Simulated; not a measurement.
The cost of calculations on C6Nb

C6Nb has 7 atoms, and is taken here with a charge of +1 and with spin multiplicity 1. A run at the PBE0-D4/def2-TZVP level (226 basis functions) took 2.9 s, on 4 threads of an Arm Neoverse V2, building on an earlier run. Every run below took under ten seconds.

Neighbour distances: Nb–C 1.90 to 1.91 Å, C–C 1.29 to 1.32 Å. Single points, computed with an electronic-structure code. Settings: def2-TZVP (226 functions); no search from other starts; core potential; started from an earlier run. Each one ran with 4 threads of an Arm Neoverse V2.

Method   Energy (hartree)  HOMO–LUMO gap (eV)  Wall time
PBE-D4   −284.86764        0.69                2.0 s
PBE0-D4  −284.80081        2.75                2.9 s

No cost ratio is given, because of a start from an earlier run.

The PBE0-D4 run was launched with:
    dft run in.yaml --threads 4 --pin off --events-out ev --progress --plain --max-ram 4787MiB

Each time is the wall time of a single run on a shared host, where other jobs can slow it. The program was a development build of December 2026, and later builds may differ in speed. The results hold for the settings shown, and need not be converged.
